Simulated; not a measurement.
# What PBE and CCSD(T) cost for C2H6ClFGe

C2H6ClFGe (SMILES F[CH]([GeH3])CCl) has 11 atoms, and is taken here as neutral and with spin multiplicity 1. A run at the CCSD(T)/def2-TZVPP level (267 basis functions) needed 7.0 s, on one NVIDIA H100 GPU and 2 threads of an AMD EPYC 7R13 (Zen 3). Every run below took under a minute.

Neighbour distances include: Ge–C 1.99 Å, C–Cl 1.79 Å, C–F 1.39 Å, C–C 1.50 Å. Single points, run with an electronic-structure code.

| Method | Basis | Energy (hartree) | Correlation energy (hartree) | HOMO–LUMO gap (eV) | Dipole (D) | Wall time | Hardware | Notes |
| --- | --- | --- | --- | --- | --- | --- | --- | --- |
| PBE-D4 | def2-TZVPP (267 functions) | −2716.23561 | – | 6.18 | 2.36 | 4.5 s | 2 threads, AMD EPYC 7R13 (Zen 3) | also forces |
| r²SCAN-D4 | def2-TZVPP (267 functions) | −2716.81049 | – | 6.78 | 2.52 | 8.5 s | 2 threads, AMD EPYC 7R13 (Zen 3) | also forces |
| B3LYP-D4 | def2-TZVPP (267 functions) | −2717.01864 | – | 8.03 | 2.53 | 9.6 s | 2 threads, AMD EPYC 7R13 (Zen 3) | also forces |
| PBE0-D4 | def2-TZVPP (267 functions) | −2716.33928 | – | 8.54 | – | 6.5 s | 2 threads, AMD EPYC 7R13 (Zen 3) |  |
| ωB97M-V | def2-TZVPP (267 functions) | −2716.72570 | – | 12.53 | 2.56 | 21 s | 2 threads, AMD EPYC 7R13 (Zen 3) | also forces |
| B2PLYP | def2-TZVPP (267 functions) | −2716.30862 | – | – | – | 12 s | 2 threads, AMD EPYC 7R13 (Zen 3) | 17 frozen orbitals |
| MP2 | def2-QZVPP (510 functions) | −2715.03658 | −1.37458 | – | – | 4.8 s | 1 × NVIDIA H100 + 2 threads, AMD EPYC 7R13 (Zen 3) | 17 frozen orbitals |
| CCSD(T) | def2-TZVPP (267 functions) | −2714.72960 | −1.13044 | – | – | 7.0 s | 1 × NVIDIA H100 + 2 threads, AMD EPYC 7R13 (Zen 3) | 17 frozen orbitals |

On like hardware and at like settings, r²SCAN-D4/def2-TZVPP took about 1.9 times as long as PBE-D4/def2-TZVPP, and B3LYP-D4/def2-TZVPP about 2.1 times. No ratio to PBE-D4/def2-TZVPP is drawn for the other higher levels, because of different hardware or settings or possibly different loads on the hosts.

Neighbour distances at the start include: Ge–C 2.01 Å, C–Cl 1.81 Å, C–F 1.39 Å, C–C 1.51 Å. Geometry optimisation, computed with an electronic-structure code. Settings: def2-TZVP (214 functions). PBE0-D4 took 16 s on one NVIDIA H100 GPU and 2 threads of an AMD EPYC 7R13 (Zen 3). Result: energy −2716.33743 hartree, dipole 2.56 D.

The CCSD(T)/def2-TZVPP run was launched with `dft run in.yaml --threads 2 --pin off --events-out ev --progress --plain --max-ram 22528MiB --backend cuda --devices 0, --max-vram 18GiB`.

Each time is the wall time of a single run on a shared host, where other jobs can slow it. Other jobs may have used the GPU too. The times of the program are those of a development build of December 2026. Unless noted, its times include a search for a lower state from other starts. Results belong to these settings; their convergence is not shown here.
